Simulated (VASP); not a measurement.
# What PBEsol and r²SCAN cost for Mo4As6S8

The system is an interface cell of composition Mo4As6S8. A run at the r²SCAN+rVV10 level (18 atoms, 6×6×1 k mesh) needed 2.2 h in VASP, with 1 MPI rank on an AMD EPYC (Zen 5).

Cell: 18 atoms, edges of 6.255, 6.255 and 22.720 Å, angles of 90°, 90° and 120°. Single points with forces and stress, computed with VASP 6.6.1. Settings: a 6×6×1 k mesh; no spin polarisation.

| Method | Basis | Gap (eV) | Largest force (eV/Å) | Wall time | Hardware | Notes |
| --- | --- | --- | --- | --- | --- | --- |
| PBEsol | PAW (As, Mo_sv, S), 400 eV | 1.29 | 0.266 | 34 min | 1 MPI rank, Intel Xeon (Emerald Rapids) | also fields on a grid |
| r²SCAN+rVV10 | PAW (As, Mo_sv, S), 440 eV | 1.49 | 0.098 | 2.2 h | 1 MPI rank, AMD EPYC (Zen 5) |  |

No cost ratio is given, since the runs differ in hardware and settings. The time of r²SCAN+rVV10 includes a first step with PBE, which took 33 min.

Each step of the r²SCAN+rVV10 run was launched with `mpirun -np 1 vasp_std > vasp.out`.

Each time is the wall time of a single run on a host shared with other jobs, which makes it rough. Gaps lie between the cell's highest filled and lowest empty level on the k mesh. The results hold for the settings shown, and need not be converged.
